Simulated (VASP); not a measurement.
# Timings for AuBr3: LDA and r²SCAN

The system is a crystal of composition AuBr3. A run at the r²SCAN level (4 atoms, 4×4×4 k mesh) needed 7.1 min in VASP, with 1 MPI rank on an AMD EPYC (Zen 5).

Cell: 4 atoms, space group Pm-3m, edges of 5.657 Å, angles of 90°, 45.26 Å³ per atom. Single points with populations, run with VASP 6.6.1. Settings: a 4×4×4 k mesh; spin-polarised.
- LDA+U (plane waves to 500 eV with PAW (Au, Br); U = 6 eV on Au; total moment held): 55 s with 1 MPI rank on an Intel Xeon Platinum 8488C (Sapphire Rapids); pressure −4.6 GPa, net moment 2.20 μB
- r²SCAN (plane waves to 550 eV with PAW (Au, Br)): 7.1 min with 1 MPI rank on an AMD EPYC (Zen 5); no gap, pressure −4.7 GPa, net moment 0.91 μB

No cost ratio is given, since the runs differ in hardware and settings. The time of r²SCAN includes a first step with PBE, which took 2.2 min.

Each step of the r²SCAN run was launched with `mpirun -np 1 vasp_std > vasp.out`.

Each time is the wall time of a single run on a shared host, where other jobs can slow it. The results hold for the settings shown, and need not be converged.
